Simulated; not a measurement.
LaIn3N4: results and run times by method

The system is a crystal of composition LaIn3N4. A run at the HSE06 level (8 atoms, 4×4×4 k mesh) finished in 2.6 min, on 4 threads of an Intel Xeon Platinum 8488C (Sapphire Rapids).

Cell: 8 atoms, space group Cm, edges of 6.905, 6.905 and 6.359 Å, angles of 117.2°, 117.2° and 30.8°, 17.11 Å³ per atom. Single points with forces, stress and bands on a path, run with an electronic-structure code. Settings: no spin polarisation. Each one ran with 4 threads of an Intel Xeon Platinum 8488C (Sapphire Rapids).

Method  Basis        k mesh  Gap (eV)  Pressure (GPa)  Largest force (eV/Å)  Wall time  Notes
PBE     PAW, 420 eV  8×8×6   none      2.8             0.206                 15 s
r²SCAN  PAW, 500 eV  8×8×6   0.23      0.0             0.006                 32 s       also fields on a grid
HSE06   PAW, 420 eV  4×4×4   0.84      −1.1            0.096                 2.6 min

No ratio to PBE is drawn for r²SCAN or HSE06, since the runs differ in settings.

Starting cell: 8 atoms, space group Cm, edges of 6.972, 6.972 and 6.414 Å, angles of 117.3°, 117.3° and 30.8°, 17.56 Å³ per atom. Relaxation of cell and atoms, run with an electronic-structure code. Settings: plane waves to 500 eV with PAW; a 6×6×4 k mesh; no spin polarisation. r²SCAN took 50 s on 4 threads of an Intel Xeon Platinum 8488C (Sapphire Rapids). Result: relaxed volume 17.11 Å³/atom, gap 0.23 eV.

The HSE06 run was launched with:
    dft run input.yaml --threads 4 --pin off --max-ram 6451MiB --backend cpu --events-out ev --progress --plain --runs-dir out

Each time is the wall time of a single run on a shared host, where other jobs can slow it. The program was a development build of December 2026, and later builds may differ in speed. Gaps are read on the k mesh, which can miss the band edges. The results hold for the settings shown, and need not be converged.
